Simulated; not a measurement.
# ZnAl2S4 at 4 levels of theory: results, times and hardware

The system is a crystal of composition ZnAl2S4. A run at the HSE06 level (14 atoms, 4×4×4 k mesh) needed 2.5 min, on one NVIDIA H100 GPU and 2 threads of an AMD EPYC 7R13 (Zen 3). Every run below took under five minutes.

Cell: 14 atoms, space group Fd-3m, edges of 7.082 Å, angles of 60°, 17.94 Å³ per atom. Single points with forces, stress and bands on a path, run with an electronic-structure code. Settings: a 4×4×4 k mesh; no spin polarisation. Each run used one NVIDIA H100 GPU and 2 threads of an AMD EPYC 7R13 (Zen 3).

| Method | Basis | Gap (eV) | Pressure (GPa) | Largest force (eV/Å) | Wall time |
| --- | --- | --- | --- | --- | --- |
| PBE | PAW, 420 eV | 2.51 | 1.9 | 0.030 | 9.2 s |
| r²SCAN | PAW, 500 eV | 2.94 | 0.0 | 0.003 | 10 s |
| HSE06 | PAW, 420 eV | 3.46 | 0.0 | 0.183 | 2.5 min |
| PBE0 | PAW, 420 eV | 4.16 | −0.1 | 0.170 | 1.8 min |

No ratio to PBE is drawn for r²SCAN, HSE06 or PBE0, since the runs differ in settings. The gap is 0.95 eV wider with HSE06 than with PBE.

Starting cell: 14 atoms, space group Fd-3m, edges of 7.133 Å, angles of 60°, 18.33 Å³ per atom. Relaxation of cell and atoms, run with an electronic-structure code. Settings: plane waves to 500 eV with PAW; a 4×4×4 k mesh; no spin polarisation. r²SCAN took 24 s on one NVIDIA H100 GPU and 2 threads of an AMD EPYC 7R13 (Zen 3). Result: relaxed volume 17.94 Å³/atom, gap 2.94 eV.

Times are wall-clock times, each measured once on a shared host, where other jobs can slow it. Other jobs may have used the GPU too. The program was a development build of December 2026, and later builds may differ in speed. Gaps are read on the k mesh, which can miss the band edges. Results belong to these settings; their convergence is not shown here.
